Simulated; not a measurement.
# What LDA and CCSD(T) cost for C2H4FNS

C2H4FNS (SMILES NC=C(F)S) has 9 atoms, and is taken here as neutral and with spin multiplicity 1. A run at the CCSD(T)/def2-TZVPP level (222 basis functions) took 3.5 min, on 2 threads of an Arm Neoverse V1. Every run below took under five minutes.

Neighbour distances include: C–S 1.74 Å, C–F 1.35 Å, C–N 1.37 Å, C–C 1.33 Å. Single points, computed with an electronic-structure code. Each run used 2 threads of an Arm Neoverse V1.

| Method | Basis | Energy (hartree) | Correlation energy (hartree) | HOMO–LUMO gap (eV) | Dipole (D) | Wall time | Notes |
| --- | --- | --- | --- | --- | --- | --- | --- |
| LDA | def2-TZVPP (222 functions) | −628.32628 | – | 4.03 | – | 2.1 s |  |
| BLYP-D4 | def2-TZVPP (222 functions) | −631.44607 | – | 4.02 | – | 3.3 s |  |
| B97M-V | def2-TZVPP (222 functions) | −631.34218 | – | 4.55 | – | 15 s |  |
| r²SCAN-D4 | def2-TZVPP (222 functions) | −631.34534 | – | 4.49 | 2.62 | 8.0 s | also forces |
| CAM-B3LYP-D4 | def2-TZVPP (222 functions) | −631.41467 | – | 8.55 | – | 6.0 s |  |
| HSE06-D4 | def2-TZVPP (222 functions) | −631.08527 | – | 5.40 | – | 5.5 s |  |
| PBE0-D4 | def2-TZVPP (222 functions) | −631.10409 | – | 6.17 | – | 4.4 s |  |
| PBE-QIDH | def2-TZVPP (222 functions) | −630.97544 | – | – | – | 9.5 s | 9 frozen orbitals |
| MP2 | def2-QZVPP (418 functions) | −630.60866 | −1.03092 | – | – | 41 s | 9 frozen orbitals |
| RPA@PBE | def2-TZVPP (222 functions) | −631.00949 | −1.51396 | – | – | 8.5 s | 9 frozen orbitals |
| CCSD(T) | def2-TZVPP (222 functions) | −630.58506 | −1.02912 | – | – | 3.5 min | 9 frozen orbitals |

With matching settings and hardware, PBE-QIDH/def2-TZVPP took about 4.5 times as long as LDA/def2-TZVPP, RPA@PBE/def2-TZVPP about 4.0 times and CCSD(T)/def2-TZVPP about 100 times. No ratio to LDA/def2-TZVPP is drawn for r²SCAN-D4/def2-TZVPP or MP2/def2-QZVPP, since the runs differ in settings.

The CCSD(T)/def2-TZVPP run was launched with `dft run in.yaml --threads 2 --pin off --events-out ev --progress --plain --max-ram 4352MiB`.

Each time is the wall time of a single run on a host shared with other jobs, which makes it rough. The times of the program are those of a development build of December 2026. Unless noted, its times include a search for a lower state from other starts. Results belong to these settings; their convergence is not shown here.
